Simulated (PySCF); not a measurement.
# How long does PBE0 take for C6H7GeN?

C6H7GeN (SMILES C#[C][GeH2][n]1cccc1) has 15 atoms, and is taken here as neutral and with spin multiplicity 1. An NMR calculation at the PBE0/pcSseg-1 level (195 basis functions) finished in 31 s in PySCF, on 1 thread of an Arm Neoverse V2. Every run below took under a minute.

Neighbour distances include: Ge–N 1.86 Å, Ge–C 1.89 Å, C–N 1.38 Å, C–C 1.22 to 1.42 Å. NMR calculations, computed with PySCF 2.14.0 (with in-house routines). Settings: pcSseg-1 (195 functions); density fitting. Each run used 1 thread of an Arm Neoverse V2.

| Method | Mean C shielding (ppm) | Mean H shielding (ppm) | HOMO–LUMO gap (eV) | Wall time | Notes |
| --- | --- | --- | --- | --- | --- |
| PBE0 | 71.3 | 25.43 | 5.85 | 31 s | continuum solvent, chloroform; also field gradients |
| ωB97X-D | 70.7 | 25.74 | 9.18 | 39 s |  |

No cost ratio is given, since the runs differ in settings.

Times are wall-clock times, each measured once on a shared host, where other jobs can slow it. The results hold for the settings shown, and need not be converged.
